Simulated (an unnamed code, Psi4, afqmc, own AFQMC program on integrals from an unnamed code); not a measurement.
What PBE and CCSDT(Q) cost for C2H2

C2H2 has 4 atoms, and is taken here as neutral and with spin multiplicity 1. A run at the CCSDT(Q)/cc-pVQZ level (170 basis functions) took 65 s in the unnamed code, on one NVIDIA H100 GPU and 2 threads of an AMD EPYC 7R13 (Zen 3).

Neighbour distances: C–C 1.22 Å, C–H 1.07 Å. Single points, computed with the unnamed code.

Method    Basis                    Energy (hartree)  Correlation energy (hartree)  HOMO–LUMO gap (eV)  Wall time  Hardware                                            Notes
LDA       cc-pVQZ (170 functions)  −76.62465         –                             –                   17 s       1 × NVIDIA H100 + 2 threads, AMD EPYC 7R13 (Zen 3)
PBE       cc-pVQZ (170 functions)  −77.25583         –                             6.76                16 s       1 × NVIDIA H100 + 2 threads, AMD EPYC 7R13 (Zen 3)
r²SCAN    cc-pVQZ (170 functions)  −77.30988         –                             –                   15 s       1 × NVIDIA H100 + 2 threads, AMD EPYC 7R13 (Zen 3)
HF        cc-pVQZ (170 functions)  −76.85260         –                             –                   5.5 s      1 thread, AMD EPYC 7R13 (Zen 3)                     unrestricted
B3LYP     cc-pVQZ (170 functions)  −77.36848         –                             –                   31 s       1 × NVIDIA H100 + 2 threads, AMD EPYC 7R13 (Zen 3)
PBE0      cc-pVQZ (170 functions)  −77.25950         –                             9.06                20 s       1 × NVIDIA H100 + 2 threads, AMD EPYC 7R13 (Zen 3)
ωB97M-V   cc-pVQZ (170 functions)  −77.32742         –                             13.27               21 s       1 × NVIDIA H100 + 2 threads, AMD EPYC 7R13 (Zen 3)
B2PLYP    cc-pVQZ (170 functions)  −77.30149         –                             –                   13 s       1 × NVIDIA H100 + 2 threads, AMD EPYC 7R13 (Zen 3)  2 frozen orbitals
RPA@PBE   cc-pVQZ (170 functions)  −77.37721         −0.54102                      –                   28 s       1 × NVIDIA H100 + 2 threads, AMD EPYC 7R13 (Zen 3)  2 frozen orbitals
CCSD(T)   cc-pVQZ (170 functions)  −77.20914         −0.35654                      –                   19 s       1 × NVIDIA H100 + 2 threads, AMD EPYC 7R13 (Zen 3)  2 frozen orbitals
BCCD(T)   cc-pVQZ (170 functions)  −77.20918         −0.35658                      –                   16 s       1 × NVIDIA H100 + 2 threads, AMD EPYC 7R13 (Zen 3)  2 frozen orbitals
CCSDT(Q)  cc-pVQZ (170 functions)  −77.21036         −0.35776                      –                   65 s       1 × NVIDIA H100 + 2 threads, AMD EPYC 7R13 (Zen 3)  2 frozen orbitals
CCSDTQ    6-31G (22 functions)     −76.99792         −0.20648                      –                   15 s       1 thread, AMD EPYC 7R13 (Zen 3)                     2 frozen orbitals
full CI   STO-3G (12 functions)    −76.02488         –                             –                   1.4 s      1 thread, AMD EPYC 7R13 (Zen 3)                     2 frozen orbitals

No ratio to PBE/cc-pVQZ is drawn for the higher levels, because of different hardware or settings or a GPU on a shared host. CCSDT(Q)/cc-pVQZ lies 1.22 millihartree below CCSD(T)/cc-pVQZ. A busy host probably lengthened several of these runs.

Neighbour distances at the start: C–C 1.20 Å, C–H 1.06 Å. Geometry optimisations, computed with the unnamed code.

Method     Basis                      Energy (hartree)  Correlation energy (hartree)  Wall time  Hardware                    Notes
PBE-D4     def2-TZVPP (90 functions)  −77.25334         –                             1.6 s      2 threads, Arm Neoverse V2
r²SCAN-D4  def2-TZVPP (90 functions)  −77.30742         –                             3.1 s      2 threads, Arm Neoverse V2
B3LYP-D4   def2-TZVPP (90 functions)  −77.36734         –                             1.9 s      2 threads, Arm Neoverse V2
B2PLYP     def2-TZVPP (90 functions)  −77.29295         –                             4.7 s      2 threads, Arm Neoverse V2  2 frozen orbitals
MP2        def2-TZVPP (90 functions)  −77.16058         −0.30960                      7.9 s      1 thread, Arm Neoverse N1   2 frozen orbitals
CCSD(T)    cc-pV(T+d)Z                −77.18765         −0.33906                      16 s       2 threads, Arm Neoverse V2  2 frozen orbitals

No ratio to PBE-D4/def2-TZVPP is drawn for the higher levels, because of different hardware or settings or possibly different numbers of steps.

Neighbour distances: C–C 1.20 Å, C–H 1.06 Å. The geometry need not be a minimum. Single points, computed with afqmc (an in-house AFQMC program). Settings: 10 correlated electrons; integrals made beforehand.

Method    Basis                   Energy (hartree)  Notes
AFQMC/HF  cc-pVDZ (38 functions)  −77.11430         phaseless, with the HF trial state; statistical error 3.14 millihartree
AFQMC/HF  cc-pVTZ (88 functions)  −77.18806         phaseless, with the HF trial state; statistical error 0.94 millihartree

Neighbour distances: C–C 1.20 Å, C–H 1.06 Å. Single points, computed with Psi4 1.11. Settings: def2-TZVPPD (108 functions).

Method      Energy (hartree)  Correlation energy (hartree)  HOMO–LUMO gap (eV)  Notes
PBE         −77.25224         –                             6.90
r²SCAN      −77.30724         –                             7.52
HF          −76.85242         –                             13.18
B3LYP       −77.36575         –                             8.63                also forces
DSD-PBEP86  −77.21322         –                             –                   2 frozen orbitals; density fitting for correlation
MP2         −77.16122         −0.30880                      –                   2 frozen orbitals
MP3         −77.17130         −0.31887                      –                   2 frozen orbitals
CCSD(T)     −77.18983         −0.33741                      –                   2 frozen orbitals

MP2 gives 92 % of the correlation energy of CCSD(T).

The CCSDT(Q)/cc-pVQZ run was launched with:
    dft run in.yaml --threads 2 --pin off --events-out ev --progress --plain --max-ram 24576MiB --backend cuda --devices 0, --max-vram 18GiB

Times are wall-clock times, each measured once on a shared host, where other jobs can slow it. Other jobs may have used the GPU too. The times of the unnamed code are those of a development build of December 2026. Unless noted, its times include a search for a lower state from other starts. Results belong to these settings; their convergence is not shown here.
